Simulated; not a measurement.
The cost of calculations on HfN2

HfN2 has 3 atoms, and is taken here as neutral and with spin multiplicity 1. A run at the CCSDT(Q)/def2-SVP level (60 basis functions) needed 43 s, on 1 thread of an Arm Neoverse V2. Every run below took under five minutes.

Neighbour distances: Hf–N 2.08 Å, N–N 1.21 Å. Single points, computed with an electronic-structure code. Settings: def2-SVP (60 functions); core potential. Each run used 1 thread of an Arm Neoverse V2.

Method         Energy (hartree)  Correlation energy (hartree)  Dipole (D)  Wall time  Notes
PBE            −157.22698        –                             –           32 s       unrestricted
r²SCAN         −157.27740        –                             3.66        71 s       unrestricted; also forces
HF             −156.16770        –                             –           7.0 s      unrestricted
B3LYP          −157.33404        –                             –           28 s       unrestricted
CAM-B3LYP      −157.21922        –                             –           14 s       unrestricted
ωB97X-V        −157.24233        –                             –           24 s       unrestricted
B2PLYP         −157.04296        –                             –           31 s       6 frozen orbitals; unrestricted
RPA@PBE        −156.74347        −0.61105                      –           35 s       6 frozen orbitals; unrestricted
MRCISD+Q(8,8)  −156.58599        –                             –           16 s       frozen core
CCSD(T)        −156.59065        −0.42884                      –           4.8 s      6 frozen orbitals; also forces
CCSDT(Q)       −156.59400        −0.43219                      –           43 s       6 frozen orbitals

On like hardware and at like settings, CCSDT(Q) took about 2.7 times as long as MRCISD+Q(8,8). No ratio to MRCISD+Q(8,8) is drawn for CCSD(T), since the runs differ in settings. ⟨S²⟩ of the unrestricted determinant reaches 0.84, against 0.00 for a pure spin state. CCSDT(Q) lies 3.35 millihartree below CCSD(T).

The CCSDT(Q) run was launched with:
    dft run in.yaml --threads 1 --pin off --events-out ev --progress --plain --max-ram 2393MiB

Each time is the wall time of a single run on a host shared with other jobs, which makes it rough. The program was a development build of December 2026, and later builds may differ in speed. Unless noted, its times include a search for a lower state from other starts. The results hold for the settings shown, and need not be converged.
